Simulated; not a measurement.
# How long does HSE06 take for Mo4S8?

The system is a sheet of composition Mo4S8. A run at the HSE06 level (12 atoms, 6×6×1 k mesh) finished in 11 min, on 8 threads of an Intel Xeon Platinum 8375C (Ice Lake).

Cell: 12 atoms, edges of 3.160, 3.160 and 66.942 Å, angles of 90°, 90° and 120°. Single points with analysis of states, computed with an electronic-structure code. Settings: no spin polarisation. Each run used 8 threads of an Intel Xeon Platinum 8375C (Ice Lake).
- PBE (plane waves to 420 eV with PAW; 10×10×1 mesh): 11 s; gap 0.95 eV
- r²SCAN (plane waves to 500 eV with PAW; 10×10×1 mesh; also fields on a grid): 19 s; gap 1.06 eV
- HSE06 (plane waves to 420 eV with PAW; 6×6×1 mesh): 11 min; gap 1.47 eV

No ratio to PBE is drawn for r²SCAN or HSE06, since the runs differ in settings.

The HSE06 run was launched with `dft run input.yaml --threads 8 --pin off --max-ram 32768MiB --backend cpu --events-out ev --progress --plain --runs-dir out`.

Each time is the wall time of a single run on a host shared with other jobs, which makes it rough. The times of the program are those of a development build of December 2026. Gaps are read on the k mesh, which can miss the band edges. The results hold for the settings shown, and need not be converged.
